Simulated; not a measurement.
# Timings for Ga3Sb2P: PBE, HSE06 and more

The system is a crystal of composition Ga3Sb2P. A run at the HSE06 level (6 atoms, 6×6×6 k mesh) took 3.0 min, on one NVIDIA H100 GPU and 2 threads of an AMD EPYC 7R13 (Zen 3). Every run below took under five minutes.

Cell: 6 atoms, space group I-4m2, edges of 9.345 Å, angles of 154.2°, 154.2° and 36.8°, 25.76 Å³ per atom. Single points with forces and stress, run with an electronic-structure code. Settings: no spin polarisation.

| Method | Basis | k mesh | Gap (eV) | Pressure (GPa) | Largest force (eV/Å) | Wall time | Hardware | Notes |
| --- | --- | --- | --- | --- | --- | --- | --- | --- |
| PBE | PAW, 420 eV | 8×8×8 | 0.09 | 2.1 | 0.064 | 27 s | 2 threads, AMD EPYC 7R13 (Zen 3) | also bands on a path and fields on a grid |
| r²SCAN | PAW, 500 eV | 6×6×6 | 0.46 | 0.0 | 0.001 | 17 s | 4 threads, Arm Neoverse V2 | also fields on a grid |
| HSE06 | PAW, 420 eV | 6×6×6 | 0.80 | 0.2 | 0.007 | 3.0 min | 1 × NVIDIA H100 + 2 threads, AMD EPYC 7R13 (Zen 3) | also bands on a path |

No ratio to PBE is drawn for r²SCAN or HSE06, since the runs differ in hardware and settings.

Starting cell: 6 atoms, space group I-4m2, edges of 9.460 Å, angles of 154.2°, 154.2° and 36.8°, 26.72 Å³ per atom. Relaxation of cell and atoms, computed with an electronic-structure code. Further output: fields on a grid. Settings: plane waves to 500 eV with PAW; an 8×8×8 k mesh; no spin polarisation. r²SCAN took 2.9 min on 2 threads of an AMD EPYC 7R13 (Zen 3). Result: relaxed volume 25.76 Å³/atom, gap 0.46 eV.

The r²SCAN (relaxation) run was launched with `dft run input.yaml --threads 2 --pin off --max-ram 20275MiB --backend cpu --events-out ev --progress --plain --runs-dir out`.

Each time is the wall time of a single run on a shared host, where other jobs can slow it. Other jobs may have used the GPU too. The times of the program are those of a development build of December 2026. Gaps are read on the k mesh, which can miss the band edges. The results hold for the settings shown, and need not be converged.
